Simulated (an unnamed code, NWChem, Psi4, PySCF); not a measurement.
# The cost of calculations on C3HN

C3HN has 5 atoms, and is taken here with a charge of −1 and with spin multiplicity 2. A run at the CCSD(T)/def2-SVPD level (88 basis functions) finished in 92 s in the unnamed code, on 1 thread of an Arm Neoverse V2.

Neighbour distances: C–N 1.15 Å, C–C 1.20 to 1.37 Å, C–H 1.07 Å. Single points, computed with the unnamed code. Settings: def2-SVPD (88 functions); unrestricted. Hardware for each run: 1 thread of an Arm Neoverse V2.

| Method | Energy (hartree) | Correlation energy (hartree) | Wall time | Notes |
| --- | --- | --- | --- | --- |
| PBE | −169.22432 | – | 68 s |  |
| SVWN5 | −167.93982 | – | 48 s |  |
| HF | −168.36960 | – | 27 s |  |
| B3LYP | −169.43325 | – | 1.8 min |  |
| HSE06 | −169.21306 | – | 79 s |  |
| PBE0 | −169.22177 | – | 1.9 min |  |
| PBE-QIDH | −169.14721 | – | 2.4 min | 4 frozen orbitals |
| MP2 | −168.91360 | −0.54400 | 38 s | 4 frozen orbitals |
| RPA@PBE | −169.17669 | −0.84020 | 2.8 min | 4 frozen orbitals |
| CCSD(T) | −168.95761 | −0.58801 | 92 s | 4 frozen orbitals |

No ratio to PBE is drawn for the higher levels, because of different settings or searches for a lower state. The highest filled level lies above zero in at least one run, where the extra charge is then held only by the finite basis. MP2 gives 93 % of the correlation energy of CCSD(T).

The geometry is the same as above. Single points, computed with Psi4 1.11. Settings: def2-SVPD (88 functions); unrestricted.

| Method | Energy (hartree) | Correlation energy (hartree) | Notes |
| --- | --- | --- | --- |
| PBE | −169.22432 | – | also forces |
| r²SCAN | −169.32536 | – | also forces |
| HF | −168.36960 | – |  |
| ωB97M-V | −169.36528 | – |  |
| B2PLYP | −169.25803 | – | 4 frozen orbitals; density fitting for correlation |
| MP2 | −168.91360 | −0.54400 | 4 frozen orbitals |
| MP3 | −168.92192 | −0.55233 | 4 frozen orbitals |
| CCSD | −168.92949 | −0.55989 | 4 frozen orbitals |

The highest filled level lies above zero in at least one run, where the extra charge is then held only by the finite basis. MP2 gives 97 % of the correlation energy of CCSD.

The geometry is the same as above. Single points, computed with PySCF 2.14.0. Settings: def2-SVPD (88 functions); unrestricted.

| Method | Energy (hartree) | Correlation energy (hartree) | Notes |
| --- | --- | --- | --- |
| PBE | −169.22432 | – |  |
| TPSS | −169.45854 | – |  |
| ωB97M-V | −169.36528 | – |  |
| B2PLYP | −169.25800 | – | 4 frozen orbitals |
| CCSD(T) | −168.95761 | −0.58801 | 4 frozen orbitals |

The highest filled level lies above zero in at least one run, where the extra charge is then held only by the finite basis.

The geometry is the same as above. Single points, run with NWChem 7.3.0. Settings: def2-SVPD (88 functions); unrestricted.

| Method | Energy (hartree) | Correlation energy (hartree) | Notes |
| --- | --- | --- | --- |
| PBE | −169.22432 | – |  |
| r²SCAN | −169.32536 | – |  |
| HF | −168.34336 | – |  |
| PBE0 | −169.22177 | – |  |
| B2PLYP | −169.25800 | – | 4 frozen orbitals |
| MP2 | −168.87162 | −0.52826 | 4 frozen orbitals |

The highest filled level lies above zero in at least one run, where the extra charge is then held only by the finite basis. ⟨S²⟩ of the unrestricted determinant reaches 1.06, against 0.75 for a pure spin state.

The CCSD(T) (unnamed code) run was launched with `dft run molecule.yaml --threads 1 --pin off --max-ram 3480MiB --events-out events.jsonl --progress --plain --runs-dir runs`.

Each time is the wall time of a single run on a host shared with other jobs, which makes it rough. The times of the unnamed code are those of a development build of December 2026. Unless noted, its times include a search for a lower state from other starts. Results belong to these settings; their convergence is not shown here.
